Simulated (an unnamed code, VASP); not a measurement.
# TlS: results and run times by method

The system is a periodic cell of composition TlS. A relaxation of cell and atoms at the r²SCAN+rVV10 level (8 atoms, 4×4×4 k mesh) took 28 min in VASP, with 1 MPI rank on an Intel Xeon.

Starting cell: 8 atoms, edges of 5.734 Å, angles of 90°, 23.57 Å³ per atom. Relaxation of cell and atoms, computed with VASP 6.6.1. Settings: plane waves to 550 eV with PAW (S, Tl_d); a 4×4×4 k mesh; no spin polarisation. r²SCAN+rVV10 took 28 min with 1 MPI rank on an Intel Xeon. Result: relaxed volume 23.98 Å³/atom, no gap.

The time of r²SCAN+rVV10 includes a first relaxation with PBE, which took 8.3 min.

Starting cell: 8 atoms, space group P2_13, edges of 5.979 Å, angles of 90°, 26.71 Å³ per atom. Relaxation of cell and atoms, computed with the unnamed code. Settings: plane waves to 420 eV with PAW; a 4×4×4 k mesh; no spin polarisation; PBEsol. Result: relaxed volume 23.57 Å³/atom, no gap.

Each step of the r²SCAN+rVV10 run was launched with `mpirun -np 1 vasp_std > vasp.out`.

Times are wall-clock times, each measured once on a shared host, where other jobs can slow it. The unnamed code was a development build of December 2026. Results belong to these settings; their convergence is not shown here.
